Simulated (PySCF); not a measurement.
# What TPSSh and B3LYP cost for CeH2OI3

CeH2OI3 has 7 atoms, and is taken here with a charge of +1 and with spin multiplicity 1. A run at the B3LYP level (180 basis functions) took 16 s in PySCF, on 4 threads of an Arm Neoverse V1, building on an earlier run.

Neighbour distances: Ce–I 2.80 Å, Ce–O 2.42 Å, O–H 0.97 Å. Single points with forces, computed with PySCF 2.14.0. Settings: Ce def2-SVP with ECP28, I def2-SVP with ECP28, O def2-SVP, H def2-SVP (180 functions); density fitting; started from an earlier run. Each run used 4 threads of an Arm Neoverse V1.
- B3LYP: 16 s; energy −1444.83948 hartree, HOMO–LUMO gap 2.51 eV
- TPSSh: 23 s; energy −1444.04824 hartree, HOMO–LUMO gap 1.90 eV

No cost ratio is given, because of a start from an earlier run.

The B3LYP run was launched with `OMP_NUM_THREADS=4 python run.py`.

Each time is the wall time of a single run on a host shared with other jobs, which makes it rough. The results hold for the settings shown, and need not be converged.
